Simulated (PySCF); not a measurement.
# The cost of calculations on C4H9Ga

C4H9Ga (SMILES C=[CH][Ga]([CH3])[CH3]) has 14 atoms, and is taken here as neutral and with spin multiplicity 1. A TDDFT calculation at the B3LYP/def2-SVPD level (190 basis functions) finished in 60 s in PySCF, on 1 thread of an Intel Xeon at 2.5 GHz.

Neighbour distances: Ga–C 2.03 to 2.05 Å, C–C 1.33 Å, C–H 1.08 to 1.09 Å. TDDFT calculation with polarisability, computed with PySCF 2.14.0 (with in-house routines). Settings: def2-SVPD (190 functions); density fitting. B3LYP (8 singlets and 3 triplets) took 60 s on 1 thread of an Intel Xeon at 2.5 GHz. Result: lowest singlet excitation 4.64 eV, HOMO–LUMO gap 5.79 eV.

The geometry is the same as above. NMR calculation with field gradients, computed with PySCF 2.14.0 (with in-house routines). Settings: pcSseg-1 (154 functions); density fitting. PBE0 took 44 s on 1 thread of an Intel Xeon at 2.5 GHz. Result: mean C shielding 110.2 ppm, mean H shielding 29.07 ppm, HOMO–LUMO gap 6.29 eV.

Each time is the wall time of a single run on a shared host, where other jobs can slow it. Results belong to these settings; their convergence is not shown here.
